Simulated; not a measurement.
C3H6O4Si: results and run times by method

C3H6O4Si (SMILES O=C(O)C=C[SiH](O)O) has 14 atoms, and is taken here as neutral and with spin multiplicity 1. A run at the CCSD(T)/def2-SVP level (146 basis functions) took 29 s, on 4 threads of an Arm Neoverse V2. Every run below took under a minute.

Neighbour distances include: Si–O 1.68 Å, Si–C 1.87 Å, C–O 1.22 to 1.36 Å, C–C 1.35 to 1.49 Å. Single points, computed with an electronic-structure code. Hardware for each run: 4 threads of an Arm Neoverse V2.

Method   Basis                       Energy (hartree)  Correlation energy (hartree)  Wall time  Notes
MP2      def2-TZVPP (343 functions)  −707.32086        −1.53567                      7.8 s      12 frozen orbitals
CCSD(T)  def2-SVP (146 functions)    −706.46744        −1.30117                      29 s       12 frozen orbitals

No cost ratio is given, since the runs differ in settings.

Another geometry was used too. Neighbour distances include: Si–O 1.63 Å, Si–C 1.88 Å, C–O 1.21 to 1.35 Å, C–C 1.33 to 1.47 Å. Single point, computed with an electronic-structure code. Settings: def2-SVP (146 functions); no search from other starts. r²SCAN-D4 took 1.6 s on 4 threads of an Arm Neoverse V2. Result: energy −707.76181 hartree.

The CCSD(T)/def2-SVP run was launched with:
    dft run input.yaml --threads 4 --pin off --max-ram 7830MiB --events-out events.jsonl --progress --plain --runs-dir runs

Each time is the wall time of a single run on a shared host, where other jobs can slow it. The program was a development build of December 2026, and later builds may differ in speed. Unless noted, its times include a search for a lower state from other starts. Results belong to these settings; their convergence is not shown here.
